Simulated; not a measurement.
# C5H7B2N: results and run times by method

C5H7B2N (SMILES Bc1ccncc1B) has 15 atoms, and is taken here as neutral and with spin multiplicity 1. A run at the CCSD(T)/def2-SVP level (147 basis functions) finished in 1.8 min, on 2 threads of an Intel Xeon at 2.5 GHz (Skylake/Cascade Lake). Every run below took under five minutes.

Neighbour distances include: C–N 1.34 Å, C–C 1.41 to 1.44 Å, B–C 1.55 to 1.56 Å, C–H 1.10 to 1.11 Å. Single points, run with an electronic-structure code. Hardware for each run: 2 threads of an Intel Xeon at 2.5 GHz (Skylake/Cascade Lake).

| Method | Basis | Energy (hartree) | Correlation energy (hartree) | Wall time | Notes |
| --- | --- | --- | --- | --- | --- |
| MP2 | def2-TZVPP (346 functions) | −298.46778 | −1.17042 | 68 s | 8 frozen orbitals |
| CCSD(T) | def2-SVP (147 functions) | −298.03629 | −1.06307 | 1.8 min | 8 frozen orbitals |

No cost ratio is given, since the runs differ in settings.

Another geometry was used too. Neighbour distances include: C–N 1.32 Å, C–C 1.39 to 1.42 Å, B–C 1.55 to 1.56 Å, C–H 1.08 Å. Single point, run with an electronic-structure code. Settings: def2-SVP (147 functions); no search from other starts. r²SCAN-D4 took 7.2 s on 2 threads of an Intel Xeon at 2.5 GHz (Skylake/Cascade Lake). Result: energy −298.73535 hartree, HOMO–LUMO gap 2.68 eV.

The CCSD(T)/def2-SVP run was launched with `dft run input.yaml --threads 2 --pin off --max-ram 5220MiB --events-out events.jsonl --progress --plain --runs-dir runs`.

Each time is the wall time of a single run on a shared host, where other jobs can slow it. The times of the program are those of a development build of December 2026. Unless noted, its times include a search for a lower state from other starts. Results belong to these settings; their convergence is not shown here.
